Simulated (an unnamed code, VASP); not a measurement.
# Timings for SrAuSb: PBE and more

The system is a crystal of composition SrAuSb.

Cell: 6 atoms, space group P6_3/mmc, edges of 5.457, 5.457 and 6.517 Å, angles of 90°, 90° and 120°, 28.01 Å³ per atom. Single points with forces, stress, bands on a path, DOS, Bader charges and populations, computed with the unnamed code. Settings: a 9×9×6 k mesh; no spin polarisation. Each run used 1 thread of an Intel Xeon 6975P-C (Granite Rapids).

| Method | Basis | Gap (eV) | Pressure (GPa) | Wall time | Notes |
| --- | --- | --- | --- | --- | --- |
| LDA | PAW, 420 eV | none | −4.8 | 97 s | also fields on a grid |
| PBE | PAW, 420 eV | none | 0.0 | 89 s | also fields on a grid |
| r²SCAN | PAW, 500 eV | none | −0.5 | 2.0 min |  |

No ratio to PBE is drawn for r²SCAN, since the runs differ in settings.

Another cell: 6 atoms, space group P6_3/mmc, edges of 4.606, 4.606 and 8.432 Å, angles of 90°, 90° and 120°, 25.82 Å³ per atom. Single point with forces and stress, run with VASP 6.6.1. Settings: plane waves to 400 eV with PAW (Au, Sb, Sr_sv); a 3×3×1 k mesh; no spin polarisation. PBE0 result: gap 0.73 eV, pressure 5.3 GPa.

Starting cell: 6 atoms, space group P6_3/mmc, edges of 4.633, 4.633 and 8.623 Å, angles of 90°, 90° and 60°, 26.71 Å³ per atom. Relaxation of cell and atoms, computed with the unnamed code. Further output: fields on a grid. Settings: plane waves to 500 eV with PAW; a 5×5×2 k mesh; no spin polarisation. r²SCAN took 4.2 min on 1 thread of an Arm Neoverse N1. Result: relaxed volume 27.71 Å³/atom, no gap.

Each step of the PBE0 run was launched with `mpirun -np 1 vasp_std > vasp.out`.

Each time is the wall time of a single run on a shared host, where other jobs can slow it. The unnamed code was a development build of December 2026, and later builds may differ in speed. Gaps are read on the k mesh, which can miss the band edges. The 3×3×1 mesh is coarse, and a denser one would cost more. The results hold for the settings shown, and need not be converged.
